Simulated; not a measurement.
# Timings for C2H7ClOSi: r²SCAN and PBE0

C2H7ClOSi (SMILES CO[SiH](C)Cl) has 12 atoms, and is taken here as neutral and with spin multiplicity 3, which need not be its ground state. A run at the PBE0/def2-SVPD level (170 basis functions) took 79 s, on 2 threads of an Intel Xeon at 2.7 GHz. Every run below took under five minutes.

Neighbour distances include: Si–Cl 2.09 Å, Si–O 1.66 Å, Si–C 1.86 Å, C–O 1.41 Å. Single point, run with an electronic-structure code. Settings: def2-SVPD (170 functions); unrestricted. PBE0 took 79 s on 2 threads of an Intel Xeon at 2.7 GHz. Result: energy −904.38028 hartree.

Another geometry was used too. Neighbour distances include: Si–Cl 2.03 Å, Si–O 1.62 Å, Si–C 1.89 Å, C–O 1.40 Å. Single point, run with an electronic-structure code. Settings: def2-SVP (113 functions); unrestricted; no search from other starts. r²SCAN-D4 took 4.5 s on 2 threads of an Intel Xeon at 2.7 GHz. Result: energy −904.66253 hartree.

The PBE0/def2-SVPD run was launched with `dft run input.yaml --threads 2 --pin off --max-ram 4350MiB --events-out events.jsonl --progress --plain --runs-dir runs`.

Times are wall-clock times, each measured once on a shared host, where other jobs can slow it. The program was a development build of December 2026, and later builds may differ in speed. Unless noted, its times include a search for a lower state from other starts. The results hold for the settings shown, and need not be converged.
